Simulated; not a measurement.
How long does CCSD(T) take for CH4BClS?

CH4BClS (SMILES SCBCl) has 8 atoms, and is taken here as neutral and with spin multiplicity 1. A run at the CCSD(T)/def2-TZVPP level (202 basis functions) finished in 73 s, on 2 threads of an Intel Xeon Platinum 8259CL (Cascade Lake). Every run below took under five minutes.

Neighbour distances include: C–S 1.81 Å, B–Cl 1.75 Å, B–C 1.56 Å, S–H 1.34 Å. Single points, run with an electronic-structure code. Each run used 2 threads of an Intel Xeon Platinum 8259CL (Cascade Lake).

Method        Basis                       Energy (hartree)  Correlation energy (hartree)  HOMO–LUMO gap (eV)  Dipole (D)  Wall time  Notes
LDA           def2-TZVPP (202 functions)  −920.30340        –                             2.95                –           2.3 s
revPBE-D4     def2-TZVPP (202 functions)  −923.67612        –                             3.18                –           3.3 s
B97M-V        def2-TZVPP (202 functions)  −923.62664        –                             3.83                –           11 s
r²SCAN-D4     def2-TZVPP (202 functions)  −923.73451        –                             3.73                1.46        6.5 s      also forces
CAM-B3LYP-D4  def2-TZVPP (202 functions)  −923.82192        –                             7.90                –           6.0 s
HSE06-D4      def2-TZVPP (202 functions)  −923.44368        –                             4.59                –           5.5 s
PBE0-D4       def2-TZVPP (202 functions)  −923.46362        –                             5.39                –           5.0 s
B2PLYP        def2-TZVPP (202 functions)  −923.51209        –                             –                   –           9.5 s      12 frozen orbitals
MP2           def2-QZVPP (374 functions)  −922.71217        −0.68980                      –                   –           30 s       12 frozen orbitals
RPA@PBE       def2-TZVPP (202 functions)  −923.03976        −1.08852                      –                   –           7.0 s      12 frozen orbitals
CCSD(T)       def2-TZVPP (202 functions)  −922.71533        −0.71995                      –                   –           73 s       12 frozen orbitals

On like hardware and at like settings, B2PLYP/def2-TZVPP took about 4.1 times as long as LDA/def2-TZVPP, RPA@PBE/def2-TZVPP about 3.0 times and CCSD(T)/def2-TZVPP about 31 times. No ratio to LDA/def2-TZVPP is drawn for r²SCAN-D4/def2-TZVPP or MP2/def2-QZVPP, since the runs differ in settings.

The CCSD(T)/def2-TZVPP run was launched with:
    dft run in.yaml --threads 2 --pin off --events-out ev --progress --plain --max-ram 4352MiB

Times are wall-clock times, each measured once on a shared host, where other jobs can slow it. The times of the program are those of a development build of December 2026. Unless noted, its times include a search for a lower state from other starts. The results hold for the settings shown, and need not be converged.
